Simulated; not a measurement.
# The cost of calculations on WGeAs

The system is a crystal of composition WGeAs. A run at the r²SCAN level (6 atoms, 12×12×6 k mesh) took 12 min, on 1 thread of an Arm Neoverse V1.

Cell: 6 atoms, space group C2/m, edges of 4.945, 4.945 and 7.723 Å, angles of 118.2°, 118.2° and 39.1°, 17.17 Å³ per atom. Single points with forces, stress, bands on a path, DOS, Bader charges and populations, run with an electronic-structure code. Settings: a 12×12×6 k mesh; no spin polarisation. Hardware for each run: 1 thread of an Arm Neoverse V1.
- PBE (plane waves to 420 eV with PAW): 7.0 min; no gap, pressure 0.0 GPa, largest force 0.002 eV/Å
- PBEsol (plane waves to 420 eV with PAW; also fields on a grid): 7.2 min; no gap, pressure −5.6 GPa, largest force 0.112 eV/Å
- r²SCAN (plane waves to 500 eV with PAW; also fields on a grid): 12 min; no gap, pressure −3.3 GPa, largest force 0.240 eV/Å

No ratio to PBE is drawn for r²SCAN, since the runs differ in settings.

The r²SCAN run was launched with `dft run input.yaml --threads 1 --pin off --max-ram 2560MiB --backend cpu --events-out ev --progress --plain --runs-dir out`.

Times are wall-clock times, each measured once on a shared host, where other jobs can slow it. The program was a development build of December 2026, and later builds may differ in speed. Results belong to these settings; their convergence is not shown here.
